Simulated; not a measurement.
# The cost of calculations on Li8H8

Li8H8 has 16 atoms, and is taken here with a charge of +1 and with spin multiplicity 2. A run at the CCSD(T)/def2-TZVP level (160 basis functions) finished in 6.6 min, on 4 threads of an Arm Neoverse V1, building on an earlier run. Every run below took under ten minutes.

Neighbour distances: Li–Li 2.49 to 2.79 Å, Li–H 1.73 to 1.96 Å. Single points, run with an electronic-structure code. Settings: def2-TZVP (160 functions); unrestricted; no search from other starts; started from an earlier run. Hardware for each run: 4 threads of an Arm Neoverse V1.
- PBE-D4 (also forces): 3.5 s; energy −64.65190 hartree
- r²SCAN-D4: 6.5 s; energy −64.81762 hartree
- PBE0-D4: 4.7 s; energy −64.69915 hartree
- r²SCANh-D4: 7.5 s; energy −64.81626 hartree
- ωB97X-V: 14 s; energy −64.82797 hartree
- CCSD(T) (no frozen orbitals): 6.6 min; energy −64.66296 hartree, correlation energy −0.51389 hartree

No ratio to PBE-D4 is drawn for the higher levels, since the runs differ in settings.

The CCSD(T) run was launched with `dft run in.yaml --threads 4 --pin off --events-out ev --progress --plain --max-ram 3916MiB`.

Each time is the wall time of a single run on a shared host, where other jobs can slow it. The times of the program are those of a development build of December 2026. The results hold for the settings shown, and need not be converged.
